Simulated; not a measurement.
# The cost of calculations on SiSF

SiSF has 3 atoms, and is taken here as neutral and with spin multiplicity 2. A run at the CCSDT(Q)/cc-pVDZ level (50 basis functions) needed 3.0 min, on 1 thread of an AMD EPYC. Every run below took under five minutes.

Neighbour distances: Si–S 1.95 Å, Si–F 1.59 Å. Single points, computed with an electronic-structure code. Settings: cc-pVDZ (50 functions); unrestricted. Each run used 1 thread of an AMD EPYC.

| Method | Energy (hartree) | Correlation energy (hartree) | Wall time | Notes |
| --- | --- | --- | --- | --- |
| PBE | −787.14527 | – | 4.4 s |  |
| revPBE | −787.38991 | – | 6.0 s |  |
| r²SCAN | −787.46321 | – | 6.5 s |  |
| HF | −785.93704 | – | 3.9 s |  |
| B3LYP | −787.58617 | – | 4.8 s |  |
| PBE0 | −787.19934 | – | 5.5 s |  |
| ωB97M-V | −787.49407 | – | 22 s |  |
| B2PLYP | −787.22162 | – | 8.0 s | 11 frozen orbitals |
| RPA@PBE | −786.51040 | −0.60678 | 8.0 s | 11 frozen orbitals |
| CCSD(T) | −786.35265 | −0.41561 | 15 s | 11 frozen orbitals |
| CCSDT(Q) | −786.35527 | −0.41822 | 3.0 min | 11 frozen orbitals |

No ratio to PBE is drawn for the higher levels, because of searches for a lower state. CCSDT(Q) lies 2.62 millihartree below CCSD(T). A busy host probably lengthened the run of HF.

Another geometry was used too. Neighbour distances: Si–S 1.89 Å, Si–F 1.61 Å. The geometry need not be a minimum. Single points, computed with an electronic-structure code. Settings: cc-pVDZ (50 functions); unrestricted. Hardware for each run: 1 thread of an AMD EPYC.

| Method | Energy (hartree) | Correlation energy (hartree) | Wall time | Notes |
| --- | --- | --- | --- | --- |
| PBE | −787.14208 | – | 3.2 s |  |
| MP2 | −787.91861 | −0.39961 | 2.1 s | no frozen orbitals; scalar-relativistic |

No cost ratio is given, since the runs differ in settings.

The CCSDT(Q) run was launched with `dft run in.yaml --threads 1 --pin off --events-out ev --progress --plain --max-ram 2393MiB`.

Times are wall-clock times, each measured once on a host shared with other jobs, which makes it rough. The times of the program are those of a development build of December 2026. Unless noted, its times include a search for a lower state from other starts. Results belong to these settings; their convergence is not shown here.
